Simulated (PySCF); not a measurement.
# What revPBE and PBE0 cost for C3H13NSi2

C3H13NSi2 (SMILES CN[SiH2]CC[SiH3]) has 19 atoms, and is taken here as neutral and with spin multiplicity 1. An NMR calculation at the PBE0/pcSseg-1 level (181 basis functions) needed 20 s in PySCF, on 1 thread of an Intel Xeon 6975P-C (Granite Rapids).

Neighbour distances include: Si–N 1.72 Å, Si–C 1.90 Å, C–N 1.44 Å, C–C 1.53 Å. NMR calculations, computed with PySCF 2.14.0 (with in-house routines). Settings: density fitting.
- revPBE (IGLO-II, 236 functions; also field gradients): 43 s on 1 thread of an Arm Neoverse V1; mean C shielding 168.1 ppm, mean H shielding 29.50 ppm, HOMO–LUMO gap 5.14 eV
- PBE0 (pcSseg-1, 181 functions): 20 s on 1 thread of an Intel Xeon 6975P-C (Granite Rapids); mean C shielding 171.6 ppm, mean H shielding 29.28 ppm, HOMO–LUMO gap 7.22 eV

No cost ratio is given, since the runs differ in hardware and settings.

Times are wall-clock times, each measured once on a shared host, where other jobs can slow it. Results belong to these settings; their convergence is not shown here.
